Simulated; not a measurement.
C4H4F2Si at 3 levels of theory: results, times and hardware

C4H4F2Si (SMILES F[Si]1(F)C=CC=C1) has 11 atoms, and is taken here as neutral and with spin multiplicity 1. A run at the CCSD(T)/def2-SVP level (122 basis functions) finished in 24 s, on 2 threads of an Arm Neoverse V1. Every run below took under a minute.

Neighbour distances: Si–F 1.62 Å, Si–C 1.86 Å, C–C 1.35 to 1.50 Å, C–H 1.09 to 1.10 Å. Single points, run with an electronic-structure code. Each run used 2 threads of an Arm Neoverse V1.

Method   Basis                       Energy (hartree)  Correlation energy (hartree)  Wall time  Notes
MP2      def2-TZVPP (284 functions)  −643.11288        −1.23100                      11 s       11 frozen orbitals
CCSD(T)  def2-SVP (122 functions)    −642.38337        −1.04235                      24 s       11 frozen orbitals

No cost ratio is given, since the runs differ in settings.

Another geometry was used too. Neighbour distances: Si–F 1.60 Å, Si–C 1.88 Å, C–C 1.34 to 1.47 Å, C–H 1.08 Å. Single point, computed with an electronic-structure code. Settings: def2-SVP (122 functions); no search from other starts. r²SCAN-D4 took 2.3 s on 2 threads of an Arm Neoverse V1. Result: energy −643.53408 hartree, HOMO–LUMO gap 3.24 eV.

The CCSD(T)/def2-SVP run was launched with:
    dft run input.yaml --threads 2 --pin off --max-ram 5220MiB --events-out events.jsonl --progress --plain --runs-dir runs

Times are wall-clock times, each measured once on a host shared with other jobs, which makes it rough. The times of the program are those of a development build of December 2026. Unless noted, its times include a search for a lower state from other starts. The results hold for the settings shown, and need not be converged.
